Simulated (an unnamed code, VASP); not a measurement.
# Li2HgBr4 at 2 levels of theory: results, times and hardware

The system is a crystal of composition Li2HgBr4. A relaxation of cell and atoms at the r²SCAN+rVV10 level (7 atoms, 6×6×4 k mesh) took 2.7 min in the unnamed code, on 4 threads of an Arm Neoverse V2.

Starting cell: 7 atoms, space group C2/m, edges of 7.133, 7.133 and 7.097 Å, angles of 108.9°, 108.9° and 32°, 25.74 Å³ per atom. Relaxation of cell and atoms, run with the unnamed code. Settings: plane waves to 500 eV with PAW; a 6×6×4 k mesh; no spin polarisation. r²SCAN+rVV10 took 2.7 min on 4 threads of an Arm Neoverse V2. Result: relaxed volume 25.53 Å³/atom, gap 2.17 eV.

The cell is the same as at the start above. Single point with forces and stress, run with VASP 6.6.1. Settings: plane waves to 750 eV with PAW (Br, Hg, Li_sv); a 6×6×4 k mesh; no spin polarisation; PBEsol with 1 MPI rank on an Intel Xeon. Result: gap 1.69 eV, pressure 0.1 GPa, largest force 0.069 eV/Å.

The r²SCAN+rVV10 run was launched with `dft run input.yaml --threads 4 --pin off --max-ram 4608MiB --backend cpu --events-out ev --progress --plain --runs-dir out`.

Each time is the wall time of a single run on a shared host, where other jobs can slow it. The unnamed code was a development build of December 2026, and later builds may differ in speed. Gaps are read on the k mesh, which can miss the band edges. Results belong to these settings; their convergence is not shown here.
